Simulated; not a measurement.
# The cost of calculations on TiGa7O12

The system is a periodic cell of composition TiGa7O12. A run at the HSE06 level (20 atoms, 4×4×2 k mesh) needed 2.7 min, on 8 threads of an Intel Xeon 6975P-C (Granite Rapids).

Cell: 20 atoms, space group P1, edges of 5.031, 5.364 and 7.361 Å, angles of 95.1°, 90° and 89.9°, 9.89 Å³ per atom. Single points with bands on a path, computed with an electronic-structure code. Settings: no spin polarisation. Each run used 8 threads of an Intel Xeon 6975P-C (Granite Rapids).
- PBEsol (plane waves to 420 eV with PAW; 4×4×2 mesh; also forces and stress): 7.0 s; no gap, pressure 0.0 GPa, largest force 0.028 eV/Å
- r²SCAN (plane waves to 500 eV with PAW; 8×8×6 mesh; also forces and stress): 87 s; no gap, pressure −1.2 GPa, largest force 0.352 eV/Å
- HSE06 (plane waves to 420 eV with PAW; 4×4×2 mesh): 2.7 min; no gap

No ratio to PBEsol is drawn for r²SCAN or HSE06, since the runs differ in settings.

The HSE06 run was launched with `dft run input.yaml --threads 8 --pin off --max-ram 22528MiB --backend cpu --events-out ev --progress --plain --runs-dir out`.

Times are wall-clock times, each measured once on a shared host, where other jobs can slow it. The program was a development build of December 2026, and later builds may differ in speed. Results belong to these settings; their convergence is not shown here.
